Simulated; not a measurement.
# Hf32AsHO63 at 2 levels of theory: results, times and hardware

The system is a supercell of composition Hf32AsHO63. A run at the HSE06 level (97 atoms, 1×1×1 shifted k mesh) finished in 52 s, on one NVIDIA GB200 GPU and 8 threads of an Arm Neoverse V2. Every run below took under a minute.

Cell: 97 atoms, edges of 10.457, 10.035 and 10.083 Å, angles of 90°, 10.91 Å³ per atom. Single point with forces, populations and analysis of states, computed with an electronic-structure code. Settings: plane waves to 420 eV with PAW; a 1×1×1 shifted k mesh; no spin polarisation; symmetry off. HSE06 took 52 s on one NVIDIA GB200 GPU and 8 threads of an Arm Neoverse V2. Result: gap 4.22 eV, largest force 0.472 eV/Å.

Starting cell: 97 atoms, edges of 10.457, 10.035 and 10.083 Å, angles of 90°, 10.91 Å³ per atom. Its atoms' positions may differ from those above. Relaxation of the atoms, computed with an electronic-structure code. Further output: populations. Settings: plane waves to 420 eV with PAW; a 1×1×1 shifted k mesh; no spin polarisation; symmetry off. PBEsol took 18 s on one NVIDIA GB200 GPU and 8 threads of an Arm Neoverse V2. Result: gap 2.94 eV.

The HSE06 run was launched with `dft run in.yaml --threads 8 --pin off --max-ram 118750MiB --runs-dir r --events-out ev --progress --plain --backend cuda --devices 0, --max-vram 170GiB`.

Each time is the wall time of a single run on a shared host, where other jobs can slow it. Other jobs may have used the GPU too. The program was a development build of December 2026, and later builds may differ in speed. Gaps lie between the cell's highest filled and lowest empty level on the k mesh. Results belong to these settings; their convergence is not shown here.
